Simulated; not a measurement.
# Sr2NbInO6 at 3 levels of theory: results, times and hardware

The system is a crystal of composition Sr2NbInO6. A run at the HSE06 level (20 atoms, 4×2×2 k mesh) took 5.1 min, on 6 threads of an AMD EPYC 7R43 (Zen 3). Every run below took under ten minutes.

Cell: 20 atoms, space group P2_1/c, edges of 5.736, 5.776 and 9.924 Å, angles of 90°, 125.2° and 90°, 13.43 Å³ per atom. Single points with forces, stress, DOS, Bader charges, populations and fields on a grid, run with an electronic-structure code. Settings: no spin polarisation. Each run used 6 threads of an AMD EPYC 7R43 (Zen 3).

| Method | Basis | k mesh | Gap (eV) | Pressure (GPa) | Largest force (eV/Å) | Wall time | Notes |
| --- | --- | --- | --- | --- | --- | --- | --- |
| r²SCAN | PAW (an earlier set), 500 eV | 4×4×4 | 4.22 | 0.0 | 0.017 | 1.7 min | also bands on a path |
| HSE06 | PAW (an earlier set), 420 eV | 4×2×2 | 5.29 | −1.5 | 0.245 | 5.1 min | also bands on a path |
| PBE0 | PAW (an earlier set), 420 eV | 4×2×2 | 6.05 | −1.5 | 0.239 | 2.4 min |  |

No ratio to r²SCAN is drawn for HSE06 or PBE0, since the runs differ in settings.

Starting cell: 20 atoms, space group P2_1/c, edges of 5.735, 5.742 and 9.934 Å, angles of 90°, 125.3° and 90°, 13.35 Å³ per atom. Relaxation of cell and atoms, run with an electronic-structure code. Settings: plane waves to 500 eV with PAW (an earlier set); a 2×2×2 k mesh; no spin polarisation. r²SCAN took 58 s on 6 threads of an AMD EPYC 7R43 (Zen 3). Result: relaxed volume 13.43 Å³/atom, gap 4.22 eV.

The HSE06 run was launched with `dft run input.yaml --threads 6 --pin off --max-ram 14336MiB --backend cpu --events-out ev --progress --plain --runs-dir out`.

Each time is the wall time of a single run on a host shared with other jobs, which makes it rough. The program was a development build of December 2026, and later builds may differ in speed. Gaps are read on the k mesh, which can miss the band edges. Results belong to these settings; their convergence is not shown here.
